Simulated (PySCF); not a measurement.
# Timings for C5H6N2O: ωB97X-D and PBE0

C5H6N2O (SMILES [H]N=CCNC(=O)C#C) has 14 atoms, and is taken here as neutral and with spin multiplicity 1. An NMR calculation at the PBE0/pcSseg-1 level (166 basis functions) finished in 23 s in PySCF, on 1 thread of an Intel Xeon Platinum 8488C (Sapphire Rapids). Every run below took under a minute.

Neighbour distances include: C–O 1.21 Å, C–N 1.25 to 1.44 Å, C–C 1.20 to 1.51 Å, N–H 1.01 to 1.02 Å. NMR calculations, run with PySCF 2.14.0 (with in-house routines). Settings: density fitting.
- PBE0 (pcSseg-1, 166 functions; also field gradients and fields on a grid): 23 s on 1 thread of an Intel Xeon Platinum 8488C (Sapphire Rapids); mean C shielding 79.8 ppm, mean H shielding 25.88 ppm, HOMO–LUMO gap 6.44 eV
- ωB97X-D (MINI, 46 functions; continuum solvent, dichloromethane): 7.1 s on 1 thread of an Intel Xeon at 2.7 GHz; mean C shielding 148.0 ppm, mean H shielding 23.40 ppm, HOMO–LUMO gap 9.57 eV

No cost ratio is given, since the runs differ in hardware and settings.

Times are wall-clock times, each measured once on a shared host, where other jobs can slow it. Results belong to these settings; their convergence is not shown here.
